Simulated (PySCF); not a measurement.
# What KT3 and PBE0 cost for C7H8Se

C7H8Se (SMILES C[Se]c1ccccc1) has 16 atoms, and is taken here as neutral and with spin multiplicity 1. An NMR calculation at the PBE0/pcSseg-2 level (427 basis functions) finished in 5.0 min in PySCF, on 2 threads of an Intel Xeon at 2.5 GHz.

Neighbour distances: C–Se 1.90 to 1.93 Å, C–C 1.38 to 1.39 Å, C–H 1.08 to 1.09 Å. NMR calculations, computed with PySCF 2.14.0 (with in-house routines). Settings: pcSseg-2 (427 functions); density fitting. Each run used 2 threads of an Intel Xeon at 2.5 GHz.
- KT3: 4.9 min; mean C shielding 71.8 ppm, mean H shielding 26.32 ppm, HOMO–LUMO gap 3.82 eV
- B97-2: 4.4 min; mean C shielding 66.5 ppm, mean H shielding 26.19 ppm, HOMO–LUMO gap 5.32 eV
- PBE0 (also field gradients): 5.0 min; mean C shielding 64.9 ppm, mean H shielding 26.03 ppm, HOMO–LUMO gap 5.58 eV
- ωB97X-D: 5.8 min; mean C shielding 63.8 ppm, mean H shielding 26.14 ppm, HOMO–LUMO gap 9.01 eV

With matching settings and hardware, ωB97X-D took about 1.2 times as long as KT3. No ratio to KT3 is drawn for PBE0, since the runs differ in settings.

Times are wall-clock times, each measured once on a shared host, where other jobs can slow it. Results belong to these settings; their convergence is not shown here.
